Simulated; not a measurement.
# HfNi at 2 levels of theory: results, times and hardware

The system is a crystal of composition HfNi. A relaxation of cell and atoms at the r²SCAN level (4 atoms, 14×14×12 k mesh) finished in 4.8 min, on 4 threads of an Arm Neoverse V1. Every run below took under five minutes.

Starting cell: 4 atoms, space group Cmcm, edges of 5.178, 5.178 and 4.078 Å, angles of 90°, 90° and 143.2°, 16.36 Å³ per atom. Relaxations of cell and atoms, computed with an electronic-structure code. Settings: a 14×14×12 k mesh; no spin polarisation. Each one ran with 4 threads of an Arm Neoverse V1.

| Method | Basis | Relaxed volume (Å³/atom) | Gap (eV) | Wall time |
| --- | --- | --- | --- | --- |
| PBE | PAW, 420 eV | 16.36 | none | 1.9 min |
| r²SCAN | PAW, 500 eV | 15.98 | none | 4.8 min |

No cost ratio is given, since the runs differ in settings.

The r²SCAN run was launched with `dft run input.yaml --threads 4 --pin off --max-ram 8192MiB --backend cpu --events-out ev --progress --plain --runs-dir out`.

Each time is the wall time of a single run on a host shared with other jobs, which makes it rough. The times of the program are those of a development build of December 2026. Results belong to these settings; their convergence is not shown here.
